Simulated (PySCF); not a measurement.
# Tl2H6O4: results and run times by method

Tl2H6O4 has 12 atoms, and is taken here as neutral and with spin multiplicity 1. A run at the B3LYP level (138 basis functions) finished in 12 s in PySCF, on 4 threads of an AMD EPYC 7R43 (Zen 3), building on an earlier run. Every run below took under a minute.

Neighbour distances: Tl–O 2.32 Å, O–H 0.96 Å. No bond of normal length joins Tl2H2O2, H2O and H2O, which come within 2.96 Å. Single points with forces, computed with PySCF 2.14.0. Settings: Tl def2-SVP with ECP60, O def2-SVP, H def2-SVP (138 functions); density fitting; started from an earlier run. Hardware for each run: 4 threads of an AMD EPYC 7R43 (Zen 3).

| Method | Energy (hartree) | HOMO–LUMO gap (eV) | Wall time |
| --- | --- | --- | --- |
| BP86 | −649.70238 | 3.81 | 14 s |
| B3LYP | −649.52715 | 4.97 | 12 s |
| CAM-B3LYP | −649.22190 | 7.29 | 18 s |
| ωB97X | −649.39234 | 9.06 | 16 s |

No ratio to BP86 is drawn for B3LYP, CAM-B3LYP or ωB97X, because of a start from an earlier run.

The B3LYP run was launched with `OMP_NUM_THREADS=4 python run.py`.

Each time is the wall time of a single run on a shared host, where other jobs can slow it. The results hold for the settings shown, and need not be converged.
